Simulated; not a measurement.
# CuGeSiH5 at 2 levels of theory: results, times and hardware

CuGeSiH5 has 8 atoms, and is taken here as neutral and with spin multiplicity 1. A run at the r²SCAN-D4/def2-SVP level (106 basis functions) finished in 3.3 s, on 2 threads of an Arm Neoverse V1. Every run below took under ten seconds.

Neighbour distances include: Cu–Ge 2.58 Å, Ge–Si 2.38 Å, Cu–Si 3.03 Å, Ge–H 1.55 to 1.57 Å. Single points, computed with an electronic-structure code. Each one ran with 2 threads of an Arm Neoverse V1.

| Method | Basis | Energy (hartree) | Wall time | Notes |
| --- | --- | --- | --- | --- |
| r²SCAN-D4 | def2-SVP (106 functions) | −4009.28630 | 3.3 s | no search from other starts |
| HF | STO-3G (50 functions) | −3960.48930 | 3.0 s |  |

No ratio is drawn from the two times, since the runs differ in settings.

The r²SCAN-D4/def2-SVP run was launched with `dft run input.yaml --threads 2 --pin off --max-ram 4350MiB --events-out events.jsonl --progress --plain --runs-dir runs`.

Each time is the wall time of a single run on a host shared with other jobs, which makes it rough. The program was a development build of December 2026, and later builds may differ in speed. Unless noted, its times include a search for a lower state from other starts. The results hold for the settings shown, and need not be converged.
